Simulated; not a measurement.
Timings for LuNiSb: PBE and r²SCAN

The system is a crystal of composition LuNiSb. A relaxation of cell and atoms at the r²SCAN level (3 atoms, 10×10×10 k mesh) finished in 2.3 min, on 1 thread of an Arm Neoverse V1. Every run below took under five minutes.

Starting cell: 3 atoms, space group F-43m, edges of 4.394 Å, angles of 60°, 19.99 Å³ per atom. Relaxations of cell and atoms, run with an electronic-structure code. Settings: a 10×10×10 k mesh; no spin polarisation.

Method  Basis        Relaxed volume (Å³/atom)  Gap (eV)  Wall time  Hardware
PBE     PAW, 420 eV  20.59                     0.21      37 s       1 thread, Intel Xeon 6975P-C (Granite Rapids)
r²SCAN  PAW, 500 eV  20.10                     0.31      2.3 min    1 thread, Arm Neoverse V1

No ratio is drawn from the two times, since the runs differ in hardware and settings.

The r²SCAN run was launched with:
    dft run input.yaml --threads 1 --pin off --max-ram 2560MiB --backend cpu --events-out ev --progress --plain --runs-dir out

Each time is the wall time of a single run on a shared host, where other jobs can slow it. The times of the program are those of a development build of December 2026. Gaps are read on the k mesh, which can miss the band edges. Results belong to these settings; their convergence is not shown here.
